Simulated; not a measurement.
# How long does r²SCAN take for Hf2Pd2Se2O3Br2?

The system is a periodic cell of composition Hf2Pd2Se2O3Br2. A run at the r²SCAN level (11 atoms, 6×6×6 k mesh) took 71 s, on 3 threads of an AMD EPYC 9R45 (Zen 5). Every run below took under five minutes.

Cell: 11 atoms, space group P1, edges of 5.761, 5.870 and 6.872 Å, angles of 96.3°, 102.5° and 95.1°, 20.36 Å³ per atom. Single points with forces and stress, run with an electronic-structure code. Settings: no spin polarisation.

| Method | Basis | k mesh | Gap (eV) | Pressure (GPa) | Largest force (eV/Å) | Wall time | Hardware |
| --- | --- | --- | --- | --- | --- | --- | --- |
| PBE | PAW, 420 eV | 4×4×4 | 0.21 | 0.0 | 0.006 | 6.4 s | 5 threads, AMD EPYC 9R45 (Zen 5) |
| r²SCAN | PAW, 500 eV | 6×6×6 | 0.34 | −2.3 | 0.244 | 71 s | 3 threads, AMD EPYC 9R45 (Zen 5) |

No ratio is drawn from the two times, since the runs differ in hardware and settings.

The r²SCAN run was launched with `dft run input.yaml --threads 3 --pin off --max-ram 10752MiB --backend cpu --events-out ev --progress --plain --runs-dir out`.

Each time is the wall time of a single run on a host shared with other jobs, which makes it rough. The program was a development build of December 2026, and later builds may differ in speed. Gaps are read on the k mesh, which can miss the band edges. Results belong to these settings; their convergence is not shown here.
